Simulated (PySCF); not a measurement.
# C7H9NSe: results and run times by method

C7H9NSe (SMILES C=CC1[Se]CCC1C#N) has 18 atoms, and is taken here as neutral and with spin multiplicity 1. An NMR calculation at the PBE0/pcSseg-1 level (222 basis functions) needed 54 s in PySCF, on 1 thread of an Arm Neoverse V1. Every run below took under a minute.

Neighbour distances: C–Se 1.98 to 2.02 Å, C–N 1.14 Å, C–C 1.32 to 1.54 Å, C–H 1.08 to 1.10 Å. NMR calculation with field gradients, computed with PySCF 2.14.0 (with in-house routines). Settings: pcSseg-1 (222 functions); density fitting. PBE0 took 54 s on 1 thread of an Arm Neoverse V1. Result: mean C shielding 106.4 ppm, mean H shielding 27.90 ppm, HOMO–LUMO gap 5.73 eV.

Another geometry was used too. Neighbour distances: C–Se 1.95 to 1.96 Å, C–N 1.15 Å, C–C 1.32 to 1.54 Å, C–H 1.08 to 1.10 Å. Single point, computed with PySCF 2.14.0 (with in-house routines). Settings: def2-SVP (189 functions); density fitting; continuum solvent, methanol. r²SCAN took 27 s on 1 thread of an Arm Neoverse V1. Result: energy −2727.69757 hartree, HOMO–LUMO gap 4.43 eV, dipole 3.68 D.

Each time is the wall time of a single run on a shared host, where other jobs can slow it. Results belong to these settings; their convergence is not shown here.
